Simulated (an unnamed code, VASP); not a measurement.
# What r²SCAN cost for CsAsF6

The system is a crystal of composition CsAsF6. A relaxation of cell and atoms at the r²SCAN+rVV10 level (8 atoms, 6×6×4 k mesh) finished in 71 min in VASP, with 1 MPI rank on an Intel Xeon.

Starting cell: 8 atoms, space group P4/mmm, edges of 3.773, 3.773 and 8.077 Å, angles of 90°, 14.37 Å³ per atom. Relaxation of cell and atoms, run with VASP 6.6.1. Settings: plane waves to 660 eV with PAW (As, Cs_sv, F); a 6×6×4 k mesh; no spin polarisation. r²SCAN+rVV10 took 71 min with 1 MPI rank on an Intel Xeon. Result: relaxed volume 13.65 Å³/atom, no gap.

The time of r²SCAN+rVV10 includes a first relaxation with PBE, which took 12 min.

Starting cell: 8 atoms, space group P1, edges of 3.720, 3.805 and 7.864 Å, angles of 91.2°, 90.1° and 91.1°, 13.91 Å³ per atom. Relaxation of cell and atoms, run with the unnamed code. Further output: fields on a grid. Settings: plane waves to 420 eV with PAW; a 6×6×2 k mesh; no spin polarisation; PBEsol. Result: relaxed volume 17.59 Å³/atom, gap 5.55 eV.

Each step of the r²SCAN+rVV10 run was launched with `mpirun -np 1 vasp_std > vasp.out`.

Times are wall-clock times, each measured once on a host shared with other jobs, which makes it rough. The unnamed code was a development build of December 2026. Gaps are read on the k mesh, which can miss the band edges. The results hold for the settings shown, and need not be converged.
